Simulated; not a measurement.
# SrPd2B3: results and run times by method

The system is a crystal of composition SrPd2B3. A run at the r²SCAN level (6 atoms, 6×6×10 k mesh) took 23 s, on 1 thread of an Arm Neoverse V2. Every run below took under five minutes.

Cell: 6 atoms, space group Cmmm, edges of 5.129, 5.129 and 3.069 Å, angles of 90°, 90° and 110.4°, 12.61 Å³ per atom. Single points with forces and stress, computed with an electronic-structure code. Settings: a 6×6×10 k mesh; no spin polarisation. Each run used 1 thread of an Arm Neoverse V2.
- PBE (plane waves to 420 eV with PAW; also bands on a path, DOS, Bader charges, populations and fields on a grid): 79 s; no gap, pressure 0.0 GPa, largest force 0.000 eV/Å
- r²SCAN (plane waves to 500 eV with PAW): 23 s; no gap, pressure −1.9 GPa, largest force 0.037 eV/Å

No cost ratio is given, since the runs differ in settings.

The r²SCAN run was launched with `dft run input.yaml --threads 1 --pin off --max-ram 2560MiB --backend cpu --events-out ev --progress --plain --runs-dir out`.

Times are wall-clock times, each measured once on a shared host, where other jobs can slow it. The program was a development build of December 2026, and later builds may differ in speed. The results hold for the settings shown, and need not be converged.
